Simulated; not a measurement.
# C5H16OSi2: results and run times by method

C5H16OSi2 has 24 atoms, and is taken here as neutral and with spin multiplicity 1. A run at the CCSD(T)/def2-SVP level (200 basis functions) needed 6.5 s, on one NVIDIA H100 GPU and 2 threads of an AMD EPYC 7R13 (Zen 3), building on an earlier run. Every run below took under ten seconds.

Neighbour distances: Si–O 1.66 to 1.67 Å, Si–C 1.87 to 1.88 Å, Si–H 1.50 Å, C–H 1.10 Å. Single points, run with an electronic-structure code. Settings: no search from other starts. Each run used one NVIDIA H100 GPU and 2 threads of an AMD EPYC 7R13 (Zen 3).

| Method | Basis | Energy (hartree) | Correlation energy (hartree) | HOMO–LUMO gap (eV) | Dipole (D) | Wall time | Notes |
| --- | --- | --- | --- | --- | --- | --- | --- |
| PBE-D4 | def2-TZVP (356 functions) | −854.00172 | – | 6.49 | 0.35 | 6.0 s | started from an earlier run; also forces |
| revPBE-D4 | def2-TZVP (356 functions) | −854.50197 | – | 6.55 | – | 4.3 s | started from an earlier run |
| r²SCAN-D4 | def2-TZVP (356 functions) | −854.45547 | – | 7.41 | – | 5.5 s | started from an earlier run |
| HF | STO-3G (64 functions) | −841.55339 | – | 19.56 | – | 1.8 s |  |
| LC-ωPBE | def2-TZVP (356 functions) | −854.32341 | – | 13.39 | – | 3.8 s | started from an earlier run |
| PBE0-D4 | def2-TZVP (356 functions) | −854.10387 | – | 8.64 | – | 3.8 s | started from an earlier run |
| PBE-QIDH | def2-TZVP (356 functions) | −853.87091 | – | – | – | 6.5 s | 16 frozen orbitals; started from an earlier run |
| MP2 | def2-TZVP (356 functions) | −853.00964 | −1.32809 | – | – | 3.8 s | 16 frozen orbitals; started from an earlier run |
| RPA@PBE | def2-TZVP (356 functions) | −853.84115 | −2.24788 | – | – | 8.5 s | 16 frozen orbitals; started from an earlier run |
| CCSD(T) | def2-SVP (200 functions) | −852.40265 | −1.24333 | – | – | 6.5 s | 16 frozen orbitals; started from an earlier run |

No ratio to PBE-D4/def2-TZVP is drawn for the higher levels, since the runs differ in settings.

The CCSD(T)/def2-SVP run was launched with `dft run in.yaml --threads 2 --pin off --events-out ev --progress --plain --max-ram 32768MiB --backend cuda --devices 0, --max-vram 18GiB`.

Times are wall-clock times, each measured once on a host shared with other jobs, which makes it rough. Other jobs may have used the GPU too. The times of the program are those of a development build of December 2026. Results belong to these settings; their convergence is not shown here.
